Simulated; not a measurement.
# How long does r²SCAN take for MgVCrP2O8F2?

The system is a periodic cell of composition MgVCrP2O8F2. A run at the r²SCAN level (15 atoms, 5×5×4 k mesh) took 12 min, on 1 thread of an Arm Neoverse V1.

Cell: 15 atoms, space group P-1, edges of 5.148, 5.464 and 7.394 Å, angles of 110.9°, 108.1° and 91.8°, 12.15 Å³ per atom. Single points with forces, stress, populations and field gradients, run with an electronic-structure code. Settings: a 5×5×4 k mesh; spin-polarised. Hardware for each run: 1 thread of an Arm Neoverse V1.

| Method | Basis | Gap (eV) | Pressure (GPa) | Largest force (eV/Å) | Net moment (μB) | Wall time | Notes |
| --- | --- | --- | --- | --- | --- | --- | --- |
| PBE | PAW, 420 eV | 0.21 | −1.5 | 0.259 | 1.00 | 4.4 min | also fields on a grid |
| r²SCAN | PAW, 500 eV | 0.97 | −6.6 | 0.700 | 5.00 | 12 min |  |

No cost ratio is given, since the runs differ in settings.

The r²SCAN run was launched with `dft run input.yaml --threads 1 --pin off --max-ram 3072MiB --backend cpu --events-out ev --progress --plain --runs-dir out`.

Each time is the wall time of a single run on a shared host, where other jobs can slow it. The program was a development build of December 2026, and later builds may differ in speed. With spin, its times can include a search for a lower state. Gaps are read on the k mesh, which can miss the band edges. Some runs may not have reached the lowest state. The results hold for the settings shown, and need not be converged.
